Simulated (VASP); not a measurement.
# How long does HSE06 take for In3Al3As3P3?

The system is an interface cell of composition In3Al3As3P3. A run at the HSE06 level (12 atoms, 4×4×1 k mesh) finished in 24 min in VASP, with 1 MPI rank on an Intel Xeon.

Cell: 12 atoms, edges of 4.156, 4.156 and 19.831 Å, angles of 90°, 90° and 120°. Single points with forces and stress, computed with VASP 6.6.1. Settings: no spin polarisation.

| Method | Basis | k mesh | Gap (eV) | Largest force (eV/Å) | Wall time | Hardware | Notes |
| --- | --- | --- | --- | --- | --- | --- | --- |
| PBEsol | PAW (Al, As, In_d, P), 400 eV | 6×6×2 | 0.73 | 0.025 | 2.6 min | 1 MPI rank, AMD EPYC (Zen 5) |  |
| r²SCAN | PAW (Al, As, In_d, P), 440 eV | 4×4×1 | 1.29 | 0.103 | 11 min | 1 MPI rank, AMD EPYC 7R13 (Zen 3) | also fields on a grid |
| HSE06 | PAW (Al, As, In_d, P), 400 eV | 4×4×1 | 1.58 | 0.070 | 24 min | 1 MPI rank, Intel Xeon | PRECFOCK = Fast |

No ratio to PBEsol is drawn for r²SCAN or HSE06, since the runs differ in hardware and settings. The times of r²SCAN and HSE06 include a first step with PBE, which took 2.2 min and 53 s.

Each step of the HSE06 run was launched with `mpirun -np 1 vasp_std > vasp.out`.

Each time is the wall time of a single run on a shared host, where other jobs can slow it. Gaps lie between the cell's highest filled and lowest empty level on the k mesh. Results belong to these settings; their convergence is not shown here.
